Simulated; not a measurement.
Timings for CH3FSi2: HF and r²SCAN

CH3FSi2 has 7 atoms, and is taken here as neutral and with spin multiplicity 1. A run at the r²SCAN-D4/def2-SVP level (79 basis functions) took 1.6 s, on 2 threads of an Arm Neoverse V1. Every run below took under ten seconds.

Neighbour distances: Si–F 1.66 Å, Si–C 1.90 to 1.92 Å, Si–H 1.51 Å, C–H 1.09 Å. Single points, run with an electronic-structure code. Each run used 2 threads of an Arm Neoverse V1.

Method     Basis                    Energy (hartree)  Wall time  Notes
r²SCAN-D4  def2-SVP (79 functions)  −718.27627        1.6 s      no search from other starts
HF         STO-3G (31 functions)    −708.30822        0.12 s

No cost ratio is given, since the runs differ in settings.

The r²SCAN-D4/def2-SVP run was launched with:
    dft run input.yaml --threads 2 --pin off --max-ram 4350MiB --events-out events.jsonl --progress --plain --runs-dir runs

Each time is the wall time of a single run on a host shared with other jobs, which makes it rough. The program was a development build of December 2026, and later builds may differ in speed. Unless noted, its times include a search for a lower state from other starts. Results belong to these settings; their convergence is not shown here.
